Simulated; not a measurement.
# LiB: results and run times by method

LiB has 2 atoms, and is taken here with a charge of +1 and with spin multiplicity 2. A run at the CCSDT/cc-pVQZ level (110 basis functions) finished in 4.8 min, on 1 thread of an Arm Neoverse N1.

Neighbour distances: Li–B 2.45 Å. The geometry need not be a minimum. Single points, run with an electronic-structure code. Hardware for each run: 1 thread of an Arm Neoverse N1.

| Method | Basis | Energy (hartree) | Correlation energy (hartree) | Wall time | Notes |
| --- | --- | --- | --- | --- | --- |
| PBE | cc-pVQZ (110 functions) | −31.90039 | – | 5.0 s | unrestricted |
| revPBE | cc-pVQZ (110 functions) | −31.96645 | – | 5.0 s | unrestricted |
| r²SCAN | cc-pVQZ (110 functions) | −31.94953 | – | 5.5 s | unrestricted |
| HF | cc-pVQZ (110 functions) | −31.80139 | – | 1.9 s | unrestricted |
| B3LYP | cc-pVQZ (110 functions) | −31.98331 | – | 3.6 s | unrestricted |
| PBE0 | cc-pVQZ (110 functions) | −31.91439 | – | 3.0 s | unrestricted |
| ωB97M-V | cc-pVQZ (110 functions) | −31.95711 | – | 17 s | unrestricted |
| PBE-QIDH | cc-pVQZ (110 functions) | −31.90572 | – | 5.5 s | 2 frozen orbitals; unrestricted |
| MP2 | x2c-TZVPPall (50 functions) | −31.84881 | −0.04512 | 0.72 s | 2 frozen orbitals; restricted open-shell |
| RPA@PBE | cc-pVQZ (110 functions) | −31.92644 | −0.13048 | 10 s | 2 frozen orbitals; unrestricted |
| SC-NEVPT2(3,4) | 6-31++G** (38 functions) | −31.84724 | – | 0.66 s | restricted open-shell |
| CCSD(T) | cc-pVQZ (110 functions) | −31.86664 | −0.06525 | 9.5 s | 2 frozen orbitals; unrestricted |
| CCSDT | cc-pVQZ (110 functions) | −31.86703 | −0.06564 | 4.8 min | 2 frozen orbitals; unrestricted |

No ratio to PBE/cc-pVQZ is drawn for the higher levels, because of different settings or searches for a lower state. CCSDT/cc-pVQZ lies 0.39 millihartree below CCSD(T)/cc-pVQZ.

Another geometry was used too. No bond of normal length joins B and Li, which come within 3.88 Å. The geometry need not be a minimum. Single points, computed with an electronic-structure code. Each run used 1 thread of an Arm Neoverse N1.

| Method | Basis | Energy (hartree) | Wall time | Notes |
| --- | --- | --- | --- | --- |
| PBE | cc-pVQZ (110 functions) | −31.88439 | 6.0 s | unrestricted |
| full CI | STO-3G (10 functions) | −31.36581 | 0.45 s | 1 frozen orbital; restricted open-shell; no search from other starts |

No ratio is drawn from the two times, since the runs differ in settings.

The CCSDT/cc-pVQZ run was launched with `dft run in.yaml --threads 1 --pin off --events-out ev --progress --plain --max-ram 2393MiB`.

Each time is the wall time of a single run on a host shared with other jobs, which makes it rough. The times of the program are those of a development build of December 2026. Unless noted, its times include a search for a lower state from other starts. Results belong to these settings; their convergence is not shown here.
